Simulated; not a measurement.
# The cost of calculations on C4H4F3NO

C4H4F3NO (SMILES N#CC(CO)C(F)(F)F) has 13 atoms, and is taken here as neutral and with spin multiplicity 1. A run at the r²SCAN-D4/def2-SVP level (146 basis functions) finished in 2.2 s, on 4 threads of an Arm Neoverse V1. Every run below took under ten seconds.

Neighbour distances include: C–F 1.33 to 1.34 Å, C–O 1.39 Å, C–N 1.14 Å, C–C 1.45 to 1.56 Å. Single points, run with an electronic-structure code. Each run used 4 threads of an Arm Neoverse V1.
- r²SCAN-D4 (def2-SVP, 146 functions; no search from other starts): 2.2 s; energy −583.59606 hartree
- HF (STO-3G, 49 functions): 0.22 s; energy −573.62419 hartree

No cost ratio is given, since the runs differ in settings.

The r²SCAN-D4/def2-SVP run was launched with `dft run input.yaml --threads 4 --pin off --max-ram 7830MiB --events-out events.jsonl --progress --plain --runs-dir runs`.

Each time is the wall time of a single run on a shared host, where other jobs can slow it. The program was a development build of December 2026, and later builds may differ in speed. Unless noted, its times include a search for a lower state from other starts. Results belong to these settings; their convergence is not shown here.
